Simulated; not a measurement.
# PtBi4Te: results and run times by method

The system is a crystal of composition PtBi4Te. A run at the r²SCAN level (6 atoms, 12×12×4 k mesh) took 2.2 min, on 1 thread of an Intel Xeon Platinum 8259CL (Cascade Lake). Every run below took under ten minutes.

Cell: 6 atoms, space group P3m1, edges of 4.192, 4.192 and 11.961 Å, angles of 90°, 90° and 120°, 30.34 Å³ per atom. Single points with forces and stress, computed with an electronic-structure code. Settings: a 12×12×4 k mesh; no spin polarisation. Each run used 1 thread of an Intel Xeon Platinum 8259CL (Cascade Lake).

| Method | Basis | Gap (eV) | Pressure (GPa) | Largest force (eV/Å) | Wall time | Notes |
| --- | --- | --- | --- | --- | --- | --- |
| PBE | PAW, 420 eV | none | 0.0 | 0.008 | 6.0 min | also bands on a path, DOS, Bader charges, populations and fields on a grid |
| r²SCAN | PAW, 500 eV | none | −1.4 | 0.175 | 2.2 min |  |

No ratio is drawn from the two times, since the runs differ in settings.

The r²SCAN run was launched with `dft run input.yaml --threads 1 --pin off --max-ram 2560MiB --backend cpu --events-out ev --progress --plain --runs-dir out`.

Each time is the wall time of a single run on a host shared with other jobs, which makes it rough. The times of the program are those of a development build of December 2026. The results hold for the settings shown, and need not be converged.
